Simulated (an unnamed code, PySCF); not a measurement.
# CSTe: results and run times by method

CSTe (SMILES S=C=[Te]) has 3 atoms, and is taken here as neutral and with spin multiplicity 3, which need not be its ground state. A run at the full CI/STO-3G level (41 basis functions) needed 66 s in the unnamed code, on 1 thread of an Arm Neoverse V1.

Neighbour distances: C–Te 1.90 Å, C–S 1.55 Å. Single points, computed with the unnamed code. Settings: STO-3G (41 functions); unrestricted. Hardware for each run: 1 thread of an Arm Neoverse V1.

| Method | Energy (hartree) | Correlation energy (hartree) | Wall time | Notes |
| --- | --- | --- | --- | --- |
| PBE | −6979.68392 | – | 77 s |  |
| HF | −6977.59226 | – | 14 s |  |
| MP2 | −6977.67279 | −0.08053 | 16 s | 24 frozen orbitals |
| CCSD | −6977.70670 | −0.11443 | 16 s | 24 frozen orbitals |
| CCSD(T) | −6977.70892 | −0.11666 | 17 s | 24 frozen orbitals |
| CCSDT | −6977.71014 | −0.11787 | 23 s | 24 frozen orbitals |
| CCSDT(Q) | −6977.71081 | −0.11854 | 29 s | 24 frozen orbitals |
| full CI | −6977.71648 | – | 66 s | 24 frozen orbitals |

No ratio to PBE is drawn for the higher levels, because of different settings or searches for a lower state. ⟨S²⟩ of the unrestricted determinant reaches 2.23, against 2.00 for a pure spin state. CCSDT(Q) lies 1.89 millihartree below CCSD(T).

The geometry is the same as above. Single points, computed with PySCF 2.14.0. Settings: def2-SVP (58 functions); unrestricted; core potential. Each run used 1 thread of an Arm Neoverse V2.

| Method | Energy (hartree) | Correlation energy (hartree) | Dipole (D) | Notes |
| --- | --- | --- | --- | --- |
| PBE | −703.82340 | – | 1.42 |  |
| r²SCAN | −704.10189 | – | 1.62 |  |
| PBE0 | −703.86781 | – | 1.57 |  |
| B2PLYP | −703.58211 | – | – | 10 frozen orbitals |
| CCSD(T) | −702.50719 | −0.37390 | – | 10 frozen orbitals |

The full CI/STO-3G run was launched with `dft run run.yaml --threads 1 --pin off --max-ram 2610MiB --events-out events.jsonl --progress --plain --runs-dir runs`.

Each time is the wall time of a single run on a host shared with other jobs, which makes it rough. The unnamed code was a development build of December 2026, and later builds may differ in speed. Unless noted, its times include a search for a lower state from other starts. Results belong to these settings; their convergence is not shown here.
